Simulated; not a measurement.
# Timings for GaSiH2: PBE, CCSDTQ and more

GaSiH2 has 4 atoms, and is taken here with a charge of +1 and with spin multiplicity 3, which need not be its ground state. A run at the CCSDTQ/cc-pVDZ level (55 basis functions) finished in 20 s, on one NVIDIA H100 GPU and 2 threads of an AMD EPYC 7R13 (Zen 3). Every run below took under a minute.

Neighbour distances: Ga–Si 2.40 Å, Ga–H 1.56 Å. Single points, computed with an electronic-structure code. Settings: cc-pVDZ (55 functions); unrestricted.

| Method | Energy (hartree) | Correlation energy (hartree) | Wall time | Hardware | Notes |
| --- | --- | --- | --- | --- | --- |
| BLYP | −2215.18239 | – | 3.5 s | 1 thread, AMD EPYC 7R13 (Zen 3) |  |
| PBE | −2214.66679 | – | 3.6 s | 1 thread, AMD EPYC 7R13 (Zen 3) |  |
| r²SCAN | −2215.06654 | – | 6.0 s | 1 thread, AMD EPYC 7R13 (Zen 3) |  |
| HF | −2212.96075 | – | 1.4 s | 1 thread, AMD EPYC 7R13 (Zen 3) |  |
| B3LYP | −2215.18125 | – | 2.2 s | 1 thread, AMD EPYC 7R13 (Zen 3) |  |
| PBE0 | −2214.73378 | – | 2.0 s | 1 thread, AMD EPYC 7R13 (Zen 3) |  |
| ωB97M-V | −2214.97946 | – | 8.5 s | 1 thread, AMD EPYC 7R13 (Zen 3) |  |
| B2PLYP | −2214.56534 | – | 2.3 s | 1 thread, AMD EPYC 7R13 (Zen 3) | 19 frozen orbitals |
| RPA@PBE | −2213.17473 | −0.25118 | 6.5 s | 1 thread, AMD EPYC 7R13 (Zen 3) | 19 frozen orbitals |
| CCSD(T) | −2213.10042 | −0.13967 | 4.9 s | 1 thread, AMD EPYC 7R13 (Zen 3) | 19 frozen orbitals |
| CCSDT(Q) | −2213.10179 | −0.14103 | 15 s | 1 thread, AMD EPYC 7R13 (Zen 3) | 19 frozen orbitals |
| CCSDTQ | −2213.10183 | −0.14107 | 20 s | 1 × NVIDIA H100 + 2 threads, AMD EPYC 7R13 (Zen 3) | 19 frozen orbitals |

No ratio to PBE is drawn for the higher levels, because of different hardware or searches for a lower state. CCSDTQ lies 1.41 millihartree below CCSD(T).

The CCSDTQ run was launched with `dft run in.yaml --threads 2 --pin off --events-out ev --progress --plain --max-ram 16896MiB --backend cuda --devices 0, --max-vram 18GiB`.

Times are wall-clock times, each measured once on a host shared with other jobs, which makes it rough. Other jobs may have used the GPU too. The program was a development build of December 2026, and later builds may differ in speed. Unless noted, its times include a search for a lower state from other starts. The results hold for the settings shown, and need not be converged.
